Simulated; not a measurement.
# What r²SCAN and CCSD(T) cost for GeNH4O

GeNH4O (SMILES [NH3+][Ge][OH]) has 7 atoms, and is taken here with a charge of +1 and with spin multiplicity 1. A run at the CCSD(T)/def2-TZVP level (134 basis functions) needed 54 s, on 1 thread of an Intel Xeon at 2.5 GHz (Skylake/Cascade Lake). Every run below took under a minute.

Neighbour distances: Ge–O 1.75 Å, Ge–N 2.12 Å, O–H 0.97 Å, N–H 1.03 Å. Single points, computed with an electronic-structure code. Each run used 1 thread of an Intel Xeon at 2.5 GHz (Skylake/Cascade Lake).

| Method | Basis | Energy (hartree) | Correlation energy (hartree) | HOMO–LUMO gap (eV) | Wall time | Notes |
| --- | --- | --- | --- | --- | --- | --- |
| PBE0 | def2-TZVPD (167 functions) | −2208.83544 | – | 5.96 | 11 s | also forces |
| CCSD(T) | def2-TZVP (134 functions) | −2207.59825 | −0.71365 | – | 54 s | 11 frozen orbitals |

No cost ratio is given, since the runs differ in settings.

Another geometry was used too. Neighbour distances: Ge–O 1.66 Å, Ge–N 2.29 Å, O–H 0.96 Å, N–H 1.02 Å. Single point, run with an electronic-structure code. Settings: def2-SVP (80 functions); no search from other starts. r²SCAN-D4 took 3.3 s on 1 thread of an Intel Xeon at 2.5 GHz (Skylake/Cascade Lake). Result: energy −2208.73116 hartree.

The CCSD(T)/def2-TZVP run was launched with `dft run input.yaml --threads 1 --pin off --max-ram 2610MiB --events-out events.jsonl --progress --plain --runs-dir runs`.

Times are wall-clock times, each measured once on a shared host, where other jobs can slow it. The program was a development build of December 2026, and later builds may differ in speed. Unless noted, its times include a search for a lower state from other starts. Results belong to these settings; their convergence is not shown here.
